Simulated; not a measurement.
# How long does CCSD(T) take for C2H4ClNOSi?

C2H4ClNOSi (SMILES N=C1OC1([SiH3])Cl) has 10 atoms, and is taken here as neutral and with spin multiplicity 1. A run at the CCSD(T)/def2-TZVPP level (264 basis functions) took 56 s, on 4 threads of an Intel Xeon 6975P-C (Granite Rapids).

Neighbour distances include: C–Cl 1.75 Å, Si–C 1.89 Å, C–O 1.34 to 1.49 Å, C–N 1.24 Å. Single points, computed with an electronic-structure code. Each run used 4 threads of an Intel Xeon 6975P-C (Granite Rapids).

| Method | Basis | Energy (hartree) | Correlation energy (hartree) | HOMO–LUMO gap (eV) | Dipole (D) | Wall time | Notes |
| --- | --- | --- | --- | --- | --- | --- | --- |
| LDA | def2-TZVPP (264 functions) | −953.99273 | – | 4.97 | – | 0.90 s |  |
| revPBE-D4 | def2-TZVPP (264 functions) | −958.15329 | – | 5.12 | – | 1.3 s |  |
| B97M-V | def2-TZVPP (264 functions) | −958.10038 | – | 5.82 | – | 4.0 s |  |
| r²SCAN-D4 | def2-TZVPP (264 functions) | −958.15903 | – | 5.58 | 1.57 | 2.8 s | also forces |
| HSE06-D4 | def2-TZVPP (264 functions) | −957.79727 | – | 6.79 | – | 2.3 s |  |
| PBE0-D4 | def2-TZVPP (264 functions) | −957.82218 | – | 7.57 | – | 2.2 s |  |
| r²SCANh-D4 | def2-TZVPP (264 functions) | −958.14128 | – | 6.50 | – | 3.3 s |  |
| PBE-QIDH | def2-TZVPP (264 functions) | −957.60840 | – | – | – | 3.9 s | 14 frozen orbitals |
| MP2 | def2-QZVPP (488 functions) | −957.00500 | −1.14159 | – | – | 15 s | 14 frozen orbitals |
| RPA@PBE | def2-TZVPP (264 functions) | −957.45891 | −1.70555 | – | – | 3.5 s | 14 frozen orbitals |
| CCSD(T) | def2-TZVPP (264 functions) | −956.98221 | −1.14946 | – | – | 56 s | 14 frozen orbitals |

With matching settings and hardware, PBE-QIDH/def2-TZVPP took about 3.0 times as long as revPBE-D4/def2-TZVPP, RPA@PBE/def2-TZVPP about 2.7 times and CCSD(T)/def2-TZVPP about 43 times. No ratio to revPBE-D4/def2-TZVPP is drawn for r²SCAN-D4/def2-TZVPP or MP2/def2-QZVPP, since the runs differ in settings.

The CCSD(T)/def2-TZVPP run was launched with `dft run in.yaml --threads 4 --pin off --events-out ev --progress --plain --max-ram 10444MiB`.

Times are wall-clock times, each measured once on a host shared with other jobs, which makes it rough. The program was a development build of December 2026, and later builds may differ in speed. Unless noted, its times include a search for a lower state from other starts. Results belong to these settings; their convergence is not shown here.
